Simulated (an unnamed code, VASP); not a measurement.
# Timings for Pt2SiN4: r²SCAN

The system is a crystal of composition Pt2SiN4. A relaxation of cell and atoms at the r²SCAN+rVV10 level (7 atoms, 8×8×8 k mesh) took 51 s in the unnamed code, on 4 threads of an Arm Neoverse V1.

Starting cell: 7 atoms, space group I-42m, edges of 5.623 Å, angles of 137.1°, 137.1° and 62.3°, 11.64 Å³ per atom. Relaxation of cell and atoms, run with the unnamed code. Settings: plane waves to 500 eV with PAW; an 8×8×8 k mesh; no spin polarisation. r²SCAN+rVV10 took 51 s on 4 threads of an Arm Neoverse V1. Result: relaxed volume 11.62 Å³/atom, no gap.

The cell is the same as at the start above. Single point with forces and stress, computed with VASP 6.6.1. Settings: plane waves to 600 eV with PAW (N, Pt, Si); an 8×8×8 k mesh; no spin polarisation; PBEsol. Result: no gap, pressure 0.2 GPa, largest force 0.029 eV/Å.

The r²SCAN+rVV10 run was launched with `dft run input.yaml --threads 4 --pin off --max-ram 4608MiB --backend cpu --events-out ev --progress --plain --runs-dir out`.

Times are wall-clock times, each measured once on a host shared with other jobs, which makes it rough. The unnamed code was a development build of December 2026, and later builds may differ in speed. The results hold for the settings shown, and need not be converged.
